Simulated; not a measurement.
B2HF3 at 11 levels of theory: results, times and hardware

B2HF3 (SMILES FBB(F)F) has 6 atoms, and is taken here as neutral and with spin multiplicity 1. A run at the CCSD(T)/def2-TZVPP level (169 basis functions) took 50 s, on 2 threads of an Arm Neoverse V1. Every run below took under a minute.

Neighbour distances: B–F 1.32 Å, B–B 1.72 Å, B–H 1.20 Å. Single points, run with an electronic-structure code. Hardware for each run: 2 threads of an Arm Neoverse V1.

Method     Basis                       Energy (hartree)  Correlation energy (hartree)  HOMO–LUMO gap (eV)  Dipole (D)  Wall time  Notes
LDA        def2-TZVPP (169 functions)  −347.66633        –                             4.48                –           0.90 s
BLYP-D4    def2-TZVPP (169 functions)  −350.09754        –                             4.79                –           1.6 s
B97M-V     def2-TZVPP (169 functions)  −350.04410        –                             5.37                –           7.5 s
r²SCAN-D4  def2-TZVPP (169 functions)  −349.97395        –                             5.39                0.80        3.7 s      also forces
HSE06-D4   def2-TZVPP (169 functions)  −349.76005        –                             6.50                –           2.1 s
LC-ωPBE    def2-TZVPP (169 functions)  −349.92338        –                             12.53               –           1.8 s
PBE0-D4    def2-TZVPP (169 functions)  −349.77549        –                             7.29                –           1.9 s
PBE-QIDH   def2-TZVPP (169 functions)  −349.73250        –                             –                   –           3.6 s      5 frozen orbitals
MP2        def2-QZVPP (315 functions)  −349.61007        −1.01097                      –                   –           11 s       5 frozen orbitals
RPA@PBE    def2-TZVPP (169 functions)  −349.94694        −1.42240                      –                   –           3.4 s      5 frozen orbitals
CCSD(T)    def2-TZVPP (169 functions)  −349.55189        −0.96844                      –                   –           50 s       5 frozen orbitals

At the same numerical settings on the same kind of machine, PBE-QIDH/def2-TZVPP took about 2.3 times as long as BLYP-D4/def2-TZVPP, RPA@PBE/def2-TZVPP about 2.2 times and CCSD(T)/def2-TZVPP about 32 times. No ratio to BLYP-D4/def2-TZVPP is drawn for r²SCAN-D4/def2-TZVPP or MP2/def2-QZVPP, since the runs differ in settings.

The CCSD(T)/def2-TZVPP run was launched with:
    dft run in.yaml --threads 2 --pin off --events-out ev --progress --plain --max-ram 4352MiB

Times are wall-clock times, each measured once on a host shared with other jobs, which makes it rough. The program was a development build of December 2026, and later builds may differ in speed. Unless noted, its times include a search for a lower state from other starts. Results belong to these settings; their convergence is not shown here.
